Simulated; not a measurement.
# Zn15GaO16: results and run times by method

The system is a supercell of composition Zn15GaO16. A run at the HSE06 level (32 atoms, 1×1×1 shifted k mesh) finished in 2.6 min, on 8 threads of an AMD EPYC (Zen 3), building on an earlier run. Every run below took under five minutes.

Cell: 32 atoms, edges of 6.560, 6.560 and 10.588 Å, angles of 90°, 90° and 120°, 12.33 Å³ per atom. Single points with forces, computed with an electronic-structure code. Settings: a 1×1×1 shifted k mesh; spin-polarised; total moment held. Each one ran with 8 threads of an AMD EPYC (Zen 3).

| Method | Basis | Gap (eV) | Largest force (eV/Å) | Net moment (μB) | Wall time | Notes |
| --- | --- | --- | --- | --- | --- | --- |
| PBE | PAW (an earlier set), 550 eV | 0.11 | 0.016 | 1.00 | 18 s |  |
| r²SCAN | PAW (an earlier set), 500 eV | 0.13 | 0.181 | 1.00 | 25 s |  |
| HSE06 | PAW (an earlier set), 420 eV | 0.60 | 0.222 | 1.00 | 2.6 min | started from an earlier run; also populations, field gradients and analysis of states |

No ratio to PBE is drawn for r²SCAN or HSE06, since the runs differ in settings. At one k point in this cell, the results of HSE06 may be off.

The HSE06 run was launched with `dft run input.yaml --threads 8 --pin off --max-ram 19783MiB --backend cpu --events-out ev --progress --plain --runs-dir out`.

Each time is the wall time of a single run on a host shared with other jobs, which makes it rough. The times of the program are those of a development build of December 2026. With spin, its times can include a search for a lower state. Gaps lie between the cell's highest filled and lowest empty level on the k mesh. The 1×1×1 mesh is coarse, and a denser one would cost more. The results hold for the settings shown, and need not be converged.
